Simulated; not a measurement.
# Ga3As3 at 7 levels of theory: results, times and hardware

Ga3As3 has 6 atoms, and is taken here with a charge of +1 and with spin multiplicity 4, which need not be its ground state. A run at the MP2/def2-SVP level (192 basis functions) finished in 22 s, on 4 threads of an Arm Neoverse V2, building on an earlier run.

Neighbour distances: As–As 2.44 to 2.59 Å, Ga–As 2.49 to 2.78 Å, Ga–Ga 2.71 Å. Single points, computed with an electronic-structure code. Settings: unrestricted; no search from other starts. Each one ran with 4 threads of an Arm Neoverse V2.

| Method | Basis | Energy (hartree) | Correlation energy (hartree) | Wall time | Notes |
| --- | --- | --- | --- | --- | --- |
| LDA | def2-SVP (192 functions) | −12461.57556 | – | 3.8 s | started from an earlier run |
| PBE-D4 | def2-SVP (192 functions) | −12478.63639 | – | 6.5 s | started from an earlier run |
| r²SCAN-D4 | def2-SVP (192 functions) | −12480.44854 | – | 20 s | started from an earlier run |
| HF | 6-31G (162 functions) | −12470.11069 | – | 20 s |  |
| B3LYP-D4 | 6-31G (162 functions) | −12480.17481 | – | 13 s |  |
| PBE0-D4 | def2-SVP (192 functions) | −12478.92289 | – | 17 s | started from an earlier run |
| MP2 | def2-SVP (192 functions) | −12471.88915 | −1.28811 | 22 s | 54 frozen orbitals; started from an earlier run |

At the same numerical settings on the same kind of machine, B3LYP-D4/6-31G took about 0.63 times as long as HF/6-31G. A ratio under one can come from fewer iterations or a quieter host. No ratio to HF/6-31G is drawn for PBE0-D4/def2-SVP or MP2/def2-SVP, since the runs differ in settings.

The MP2/def2-SVP run was launched with `dft run in.yaml --threads 4 --pin off --events-out ev --progress --plain --max-ram 4787MiB`.

Each time is the wall time of a single run on a shared host, where other jobs can slow it. The times of the program are those of a development build of December 2026. Results belong to these settings; their convergence is not shown here.
